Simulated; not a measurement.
# Mo17GaS35 at 3 levels of theory: results, times and hardware

The system is a supercell of composition Mo17GaS35 with a charge of −1 per cell. A run at the HSE06 level (53 atoms, 1×1×1 shifted k mesh) finished in 1.7 min, on 8 threads of an Intel Xeon 6975P-C (Granite Rapids), building on an earlier run. Every run below took under five minutes.

Cell: 53 atoms, edges of 9.367, 9.367 and 12.083 Å, angles of 90°, 90° and 120°, 17.32 Å³ per atom. Single points with forces, run with an electronic-structure code. Settings: a 1×1×1 shifted k mesh; no spin polarisation. Each run used 8 threads of an Intel Xeon 6975P-C (Granite Rapids).
- PBE (plane waves to 550 eV with PAW (an earlier set)): 11 s; gap 0.51 eV, largest force 0.013 eV/Å
- r²SCAN (plane waves to 500 eV with PAW (an earlier set)): 13 s; gap 0.61 eV, largest force 0.302 eV/Å
- HSE06 (plane waves to 420 eV with PAW (an earlier set); started from an earlier run; also populations and analysis of states): 1.7 min; largest force 0.618 eV/Å

No ratio to PBE is drawn for r²SCAN or HSE06, since the runs differ in settings. At one k point in this cell, the results of HSE06 may be off.

The HSE06 run was launched with `dft run input.yaml --threads 8 --pin off --max-ram 18841MiB --backend cpu --events-out ev --progress --plain --runs-dir out`.

Each time is the wall time of a single run on a shared host, where other jobs can slow it. The times of the program are those of a development build of December 2026. Gaps lie between the cell's highest filled and lowest empty level on the k mesh. The 1×1×1 mesh is coarse, and a denser one would cost more. The results hold for the settings shown, and need not be converged.
